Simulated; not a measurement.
# What r²SCAN and CCSD(T) cost for C6H6FN

C6H6FN (SMILES C=Cc1cc[nH]c1F) has 14 atoms, and is taken here as neutral and with spin multiplicity 1. A run at the CCSD(T)/def2-SVP level (142 basis functions) finished in 79 s, on 2 threads of an Arm Neoverse V1.

Neighbour distances include: C–F 1.32 Å, C–N 1.35 to 1.38 Å, C–C 1.34 to 1.45 Å, N–H 1.01 Å. Single points, computed with an electronic-structure code. Each one ran with 2 threads of an Arm Neoverse V1.
- MP2 (def2-TZVPP, 332 functions; 8 frozen orbitals): 22 s; energy −386.09088 hartree, correlation energy −1.39815 hartree
- CCSD(T) (def2-SVP, 142 functions; 8 frozen orbitals): 79 s; energy −385.47243 hartree, correlation energy −1.21823 hartree

No ratio is drawn from the two times, since the runs differ in settings.

Another geometry was used too. Neighbour distances include: C–F 1.34 Å, C–N 1.35 to 1.37 Å, C–C 1.33 to 1.45 Å, N–H 1.01 Å. Single point, run with an electronic-structure code. Settings: def2-SVP (142 functions); no search from other starts. r²SCAN-D4 took 3.6 s on 2 threads of an Arm Neoverse V1. Result: energy −386.30954 hartree, HOMO–LUMO gap 4.22 eV.

The CCSD(T)/def2-SVP run was launched with `dft run input.yaml --threads 2 --pin off --max-ram 5220MiB --events-out events.jsonl --progress --plain --runs-dir runs`.

Times are wall-clock times, each measured once on a shared host, where other jobs can slow it. The program was a development build of December 2026, and later builds may differ in speed. Unless noted, its times include a search for a lower state from other starts. Results belong to these settings; their convergence is not shown here.
